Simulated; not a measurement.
# BGeHF: results and run times by method

BGeHF has 4 atoms, and is taken here as neutral and with spin multiplicity 4, which need not be its ground state. A run at the CCSDT(Q)/cc-pVDZ level (60 basis functions) needed 1.7 min, on 1 thread of an Intel Xeon Platinum 8259CL (Cascade Lake). Every run below took under five minutes.

Neighbour distances: Ge–F 1.74 Å, B–Ge 1.90 Å, Ge–H 1.53 Å. Single points, run with an electronic-structure code. Settings: cc-pVDZ (60 functions); unrestricted. Hardware for each run: 1 thread of an Intel Xeon Platinum 8259CL (Cascade Lake).

| Method | Energy (hartree) | Correlation energy (hartree) | Wall time | Notes |
| --- | --- | --- | --- | --- |
| PBE | −2201.65803 | – | 2.6 s |  |
| B97M-V | −2201.69623 | – | 11 s |  |
| r²SCAN | −2202.04877 | – | 5.5 s |  |
| HF | −2199.92541 | – | 1.9 s |  |
| B3LYP | −2202.14996 | – | 4.0 s |  |
| HSE06 | −2201.71229 | – | 4.3 s |  |
| ωB97M-V | −2201.94761 | – | 16 s |  |
| B2PLYP | −2201.58379 | – | 4.8 s | 16 frozen orbitals |
| MP2 | −2200.24787 | −0.32246 | 4.9 s | 11 frozen orbitals; also forces |
| RPA@PBE | −2200.40101 | −0.51997 | 3.6 s | 16 frozen orbitals |
| CCSD(T) | −2200.26176 | −0.33635 | 6.0 s | 16 frozen orbitals |
| CCSDT(Q) | −2200.26391 | −0.33849 | 1.7 min | 16 frozen orbitals |

No ratio to PBE is drawn for the higher levels, because of different settings or searches for a lower state. CCSDT(Q) lies 2.15 millihartree below CCSD(T).

The CCSDT(Q) run was launched with `dft run in.yaml --threads 1 --pin off --events-out ev --progress --plain --max-ram 2393MiB`.

Each time is the wall time of a single run on a shared host, where other jobs can slow it. The times of the program are those of a development build of December 2026. Unless noted, its times include a search for a lower state from other starts. The results hold for the settings shown, and need not be converged.
